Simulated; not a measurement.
# IrSb3 at 2 levels of theory: results, times and hardware

The system is a crystal of composition IrSb3. A relaxation of cell and atoms at the r²SCAN level (16 atoms, 6×6×6 k mesh) finished in 3.2 min, on 4 threads of an Arm Neoverse V1. Every run below took under ten minutes.

Starting cell: 16 atoms, space group Im-3, edges of 8.077 Å, angles of 109.5°, 25.36 Å³ per atom. Relaxations of cell and atoms, run with an electronic-structure code. Settings: a 6×6×6 k mesh; no spin polarisation.
- PBE (plane waves to 420 eV with PAW): 8.2 min on 1 thread of an Arm Neoverse V1; relaxed volume 25.91 Å³/atom, gap 0.04 eV
- r²SCAN (plane waves to 500 eV with PAW): 3.2 min on 4 threads of an Arm Neoverse V1; relaxed volume 25.36 Å³/atom, gap 0.36 eV

No cost ratio is given, since the runs differ in hardware and settings.

The r²SCAN run was launched with `dft run input.yaml --threads 4 --pin off --max-ram 8192MiB --backend cpu --events-out ev --progress --plain --runs-dir out`.

Each time is the wall time of a single run on a host shared with other jobs, which makes it rough. The program was a development build of December 2026, and later builds may differ in speed. Gaps are read on the k mesh, which can miss the band edges. Results belong to these settings; their convergence is not shown here.
